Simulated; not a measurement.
# How long does r²SCAN take for C4H9FSSi?

C4H9FSSi (SMILES FC1CCSC[SiH2]1) has 16 atoms, and is taken here as neutral and with spin multiplicity 1. A run at the r²SCAN-D4/def2-SVP level (151 basis functions) finished in 2.4 s, on 4 threads of an Arm Neoverse V1.

Neighbour distances include: C–S 1.82 to 1.83 Å, Si–C 1.90 to 1.92 Å, C–F 1.40 Å, C–C 1.52 Å. Single points, computed with an electronic-structure code. Each one ran with 4 threads of an Arm Neoverse V1.

| Method | Basis | Energy (hartree) | Wall time | Notes |
| --- | --- | --- | --- | --- |
| r²SCAN-D4 | def2-SVP (151 functions) | −944.76804 | 2.4 s | no search from other starts |
| HF | STO-3G (52 functions) | −931.72476 | 0.22 s |  |

No cost ratio is given, since the runs differ in settings.

The r²SCAN-D4/def2-SVP run was launched with `dft run input.yaml --threads 4 --pin off --max-ram 7830MiB --events-out events.jsonl --progress --plain --runs-dir runs`.

Each time is the wall time of a single run on a shared host, where other jobs can slow it. The program was a development build of December 2026, and later builds may differ in speed. Unless noted, its times include a search for a lower state from other starts. Results belong to these settings; their convergence is not shown here.
